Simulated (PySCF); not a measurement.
C3H3FS at 2 levels of theory: results, times and hardware

The system is C3H3FS in a periodic box. A run at the G₀W₀@PBE0 level (8 atoms, 1×1×1 k mesh) needed 42 s in PySCF, on 2 threads of an Arm Neoverse V1, building on an earlier run.

Cell: 8 atoms, edges of 13.000, 14.000 and 12.000 Å, angles of 90°. Single points, run with PySCF 2.14.0. Settings: Gaussian basis cc-pvdz (all-electron); a 1×1×1 k mesh; no spin polarisation; integrals read from an earlier run. Hardware for each run: 2 threads of an Arm Neoverse V1.

Method     Gap (eV)  Correlation energy (eV/atom)  Wall time  Notes
RPA@PBE    –         −3.716                        44 s       9 frozen bands; time includes a second solve with a finite-size correction
G₀W₀@PBE0  9.10      –                             42 s       9 frozen bands

No cost ratio is given, because of a start from an earlier run. The 9.10 eV of G₀W₀@PBE0 is a quasiparticle gap; its starting point has 4.85 eV.

The G₀W₀@PBE0 run was launched with:
    OMP_NUM_THREADS=2 python -u run.py > log

Times are wall-clock times, each measured once on a shared host, where other jobs can slow it. Gaps lie between the cell's highest filled and lowest empty level on the k mesh. Results belong to these settings; their convergence is not shown here.
